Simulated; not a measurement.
Timings for In2N2H4I4: PBE, PBE-QIDH and more

In2N2H4I4 has 12 atoms, and is taken here with a charge of −1 and with spin multiplicity 2. A run at the PBE-QIDH/def2-SVP level (204 basis functions) took 28 s, on 4 threads of an Intel Xeon Platinum 8259CL (Cascade Lake), building on an earlier run. Every run below took under a minute.

Neighbour distances: In–I 2.68 Å, In–In 3.30 Å, In–N 2.21 Å, N–H 1.02 Å. Single points, run with an electronic-structure code. Settings: def2-SVP (204 functions); unrestricted; no search from other starts; core potential. Hardware for each run: 4 threads of an Intel Xeon Platinum 8259CL (Cascade Lake).

Method    Energy (hartree)  Wall time  Notes
PBE-D4    −1683.09408       7.5 s      started from an earlier run
PBE0-D4   −1683.20675       16 s
PBE-QIDH  −1681.44042       28 s       26 frozen orbitals; started from an earlier run

No ratio to PBE-D4 is drawn for PBE0-D4 or PBE-QIDH, because of different settings or a start from an earlier run. The highest filled level lies above zero in at least one run, where the extra charge is then held only by the finite basis.

The PBE-QIDH run was launched with:
    dft run in.yaml --threads 4 --pin off --events-out ev --progress --plain --max-ram 6963MiB

Each time is the wall time of a single run on a shared host, where other jobs can slow it. The program was a development build of December 2026, and later builds may differ in speed. Results belong to these settings; their convergence is not shown here.
